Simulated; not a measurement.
What PBE and CCSD(T) cost for GeNH6

GeNH6 has 8 atoms, and is taken here with a charge of +1 and with spin multiplicity 1. A run at the CCSD(T)/def2-TZVPP level (163 basis functions) finished in 34 s, on 2 threads of an Arm Neoverse V1. Every run below took under a minute.

Neighbour distances: Ge–H 1.61 to 1.64 Å, N–H 1.02 to 1.06 Å. No bond of normal length joins NH4 and GeH2, which come within 1.58 Å. Single points, computed with an electronic-structure code. Settings: def2-TZVPP (163 functions). Hardware for each run: 2 threads of an Arm Neoverse V1.

Method     Energy (hartree)  Correlation energy (hartree)  HOMO–LUMO gap (eV)  Wall time  Notes
PBE-D4     −2134.69702       –                             –                   1.6 s
r²SCAN-D4  −2135.03659       –                             –                   3.1 s
B3LYP-D4   −2135.14885       –                             –                   2.0 s
PBE0-D4    −2134.75555       –                             4.25                1.9 s
ωB97M-V    −2134.92686       –                             –                   7.0 s
CCSD(T)    −2133.57407       −0.52035                      –                   34 s       10 frozen orbitals

On like hardware and at like settings, r²SCAN-D4 took about 2.0 times as long as PBE-D4, ωB97M-V about 4.5 times and CCSD(T) about 22 times.

The CCSD(T) run was launched with:
    dft run in.yaml --threads 2 --pin off --events-out ev --progress --plain --max-ram 4352MiB

Each time is the wall time of a single run on a host shared with other jobs, which makes it rough. The program was a development build of December 2026, and later builds may differ in speed. Unless noted, its times include a search for a lower state from other starts. The results hold for the settings shown, and need not be converged.
